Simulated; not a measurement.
What HF and r²SCAN cost for InNH5O

InNH5O (SMILES N.[H+].[OH+]=[In-3]) has 8 atoms, and is taken here with a charge of −1 and with spin multiplicity 1. A run at the r²SCAN-D4/def2-SVPD level (115 basis functions) finished in 2.1 s, on 2 threads of an Arm Neoverse V1.

Neighbour distances: In–O 2.17 Å, O–H 0.96 Å, N–H 1.02 to 1.03 Å. No bond of normal length joins InHO, NH3 and H, which come within 1.88 Å. Single points, computed with an electronic-structure code. Each run used 2 threads of an Arm Neoverse V1.

Method     Basis                      Energy (hartree)  Wall time  Notes
r²SCAN-D4  def2-SVPD (115 functions)  −323.04791        2.1 s      no search from other starts; core potential
HF         STO-3G (42 functions)      −5813.01901       0.30 s

No ratio is drawn from the two times, since the runs differ in settings.

The r²SCAN-D4/def2-SVPD run was launched with:
    dft run input.yaml --threads 2 --pin off --max-ram 4350MiB --events-out events.jsonl --progress --plain --runs-dir runs

Each time is the wall time of a single run on a shared host, where other jobs can slow it. The program was a development build of December 2026, and later builds may differ in speed. Unless noted, its times include a search for a lower state from other starts. Results belong to these settings; their convergence is not shown here.
